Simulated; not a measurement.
# C3H9NOZn: results and run times by method

C3H9NOZn has 15 atoms, and is taken here with a charge of −1 and with spin multiplicity 2. A run at the PBE0/def2-SVPD level (209 basis functions) took 14 s, on 2 threads of an Arm Neoverse V2. Every run below took under a minute.

Neighbour distances include: Zn–O 1.78 Å, Zn–N 1.81 Å, C–O 1.39 Å, C–C 1.52 Å. Single point, computed with an electronic-structure code. Settings: def2-SVPD (209 functions); unrestricted; no search from other starts. PBE0 took 14 s on 2 threads of an Arm Neoverse V2. Result: energy −2028.15741 hartree.

Another geometry was used too. Neighbour distances include: Zn–O 1.99 Å, Zn–N 2.03 Å, C–O 1.57 Å, C–C 1.70 Å. The geometry need not be a minimum. Single point, run with an electronic-structure code. Settings: 6-31G* (122 functions); restricted open-shell. SVWN5 took 9.0 s on 4 threads of an Arm Neoverse V2. Result: energy −2023.64426 hartree.

The PBE0/def2-SVPD run was launched with `dft run input.yaml --threads 2 --pin off --max-ram 6090MiB --events-out events.jsonl --progress --plain --runs-dir runs`.

Times are wall-clock times, each measured once on a shared host, where other jobs can slow it. The program was a development build of December 2026, and later builds may differ in speed. Unless noted, its times include a search for a lower state from other starts. Results belong to these settings; their convergence is not shown here.
